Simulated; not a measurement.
# CH6NOS: results and run times by method

CH6NOS (SMILES COS[NH3+]) has 10 atoms, and is taken here with a charge of +1 and with spin multiplicity 1. A run at the r²SCAN-D4/def2-SVP level (90 basis functions) took 1.4 s, on 1 thread of an Intel Xeon Platinum 8488C (Sapphire Rapids). Every run below took under ten seconds.

Neighbour distances include: S–O 1.56 Å, N–S 1.94 Å, C–O 1.43 Å, N–H 1.02 Å. Single points, run with an electronic-structure code. Hardware for each run: 1 thread of an Intel Xeon Platinum 8488C (Sapphire Rapids).

| Method | Basis | Energy (hartree) | Wall time | Notes |
| --- | --- | --- | --- | --- |
| r²SCAN-D4 | def2-SVP (90 functions) | −569.18744 | 1.4 s | no search from other starts |
| HF | STO-3G (30 functions) | −561.43757 | 0.22 s |  |

No ratio is drawn from the two times, since the runs differ in settings.

The r²SCAN-D4/def2-SVP run was launched with `dft run input.yaml --threads 1 --pin off --max-ram 2610MiB --events-out events.jsonl --progress --plain --runs-dir runs`.

Times are wall-clock times, each measured once on a shared host, where other jobs can slow it. The times of the program are those of a development build of December 2026. Unless noted, its times include a search for a lower state from other starts. Results belong to these settings; their convergence is not shown here.
